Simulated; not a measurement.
# How long does CCSD(T) take for SiPHO2?

SiPHO2 (SMILES O1[SiH]2OP12) has 5 atoms, and is taken here as neutral and with spin multiplicity 1. A run at the CCSD(T)/def2-TZVPP level (160 basis functions) finished in 48 s, on 1 thread of an Arm Neoverse V2. Every run below took under a minute.

Neighbour distances: Si–P 2.56 Å, P–O 1.57 Å, Si–O 1.91 Å, Si–H 1.52 Å. Single points, run with an electronic-structure code. Hardware for each run: 1 thread of an Arm Neoverse V2.

| Method | Basis | Energy (hartree) | Correlation energy (hartree) | HOMO–LUMO gap (eV) | Dipole (D) | Wall time | Notes |
| --- | --- | --- | --- | --- | --- | --- | --- |
| PBE0 | def2-TZVPD (175 functions) | −781.60917 | – | 3.32 | 1.87 | 6.3 s | also forces |
| CCSD(T) | def2-TZVPP (160 functions) | −780.86495 | −0.76748 | – | – | 48 s | 12 frozen orbitals |

No ratio is drawn from the two times, since the runs differ in settings.

Another geometry was used too. Neighbour distances: Si–P 2.50 Å, P–O 1.55 Å, Si–O 1.84 Å, Si–H 1.47 Å. Single point, run with an electronic-structure code. Settings: def2-SVP (69 functions); no search from other starts. r²SCAN-D4 took 1.8 s on 1 thread of an Arm Neoverse V2. Result: energy −781.46943 hartree.

The CCSD(T)/def2-TZVPP run was launched with `dft run input.yaml --threads 1 --pin off --max-ram 2610MiB --events-out events.jsonl --progress --plain --runs-dir runs`.

Times are wall-clock times, each measured once on a host shared with other jobs, which makes it rough. The program was a development build of December 2026, and later builds may differ in speed. Unless noted, its times include a search for a lower state from other starts. Results belong to these settings; their convergence is not shown here.
